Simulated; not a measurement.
Timings for Ag2Ge: PBE, RPA@PBE and more

Ag2Ge has 3 atoms, and is taken here as neutral and with spin multiplicity 3, which need not be its ground state. A run at the RPA@PBE/def2-TZVP level (128 basis functions) took 4.8 s, on 4 threads of an Arm Neoverse V1, building on an earlier run. Every run below took under a minute.

Neighbour distances: Ag–Ag 2.68 Å, Ag–Ge 2.57 Å. Single points, run with an electronic-structure code. Settings: unrestricted. Hardware for each run: 4 threads of an Arm Neoverse V1.

Method        Basis                      Energy (hartree)  Correlation energy (hartree)  Wall time  Notes
PBE-D4        def2-TZVP (128 functions)  −2370.71560       –                             2.4 s      no search from other starts; core potential; started from an earlier run
revPBE-D4     def2-TZVP (128 functions)  −2370.96329       –                             2.7 s      no search from other starts; core potential; started from an earlier run
r²SCAN-D4     def2-TZVP (128 functions)  −2371.08273       –                             7.0 s      no search from other starts; core potential; started from an earlier run
HF            STO-3G (72 functions)      −12344.87745      –                             17 s       no search from other starts
CAM-B3LYP-D4  def2-TZVP (128 functions)  −2371.03249       –                             5.0 s      no search from other starts; core potential; started from an earlier run
PBE0-D4       def2-TZVP (128 functions)  −2370.71882       –                             4.9 s      core potential; started from an earlier run
r²SCANh-D4    def2-TZVP (128 functions)  −2371.03973       –                             8.5 s      no search from other starts; core potential; started from an earlier run
PBE-QIDH      def2-TZVP (128 functions)  −2370.12270       –                             7.5 s      9 frozen orbitals; no search from other starts; core potential; started from an earlier run
RPA@PBE       def2-TZVP (128 functions)  −2369.11281       −1.59119                      4.8 s      9 frozen orbitals; no search from other starts; core potential; started from an earlier run

No ratio to PBE-D4/def2-TZVP is drawn for the higher levels, because of different settings or a start from an earlier run. ⟨S²⟩ of the unrestricted determinant reaches 3.58, against 2.00 for a pure spin state.

The RPA@PBE/def2-TZVP run was launched with:
    dft run in.yaml --threads 4 --pin off --events-out ev --progress --plain --max-ram 3916MiB

Times are wall-clock times, each measured once on a host shared with other jobs, which makes it rough. The program was a development build of December 2026, and later builds may differ in speed. Unless noted, its times include a search for a lower state from other starts. The results hold for the settings shown, and need not be converged.
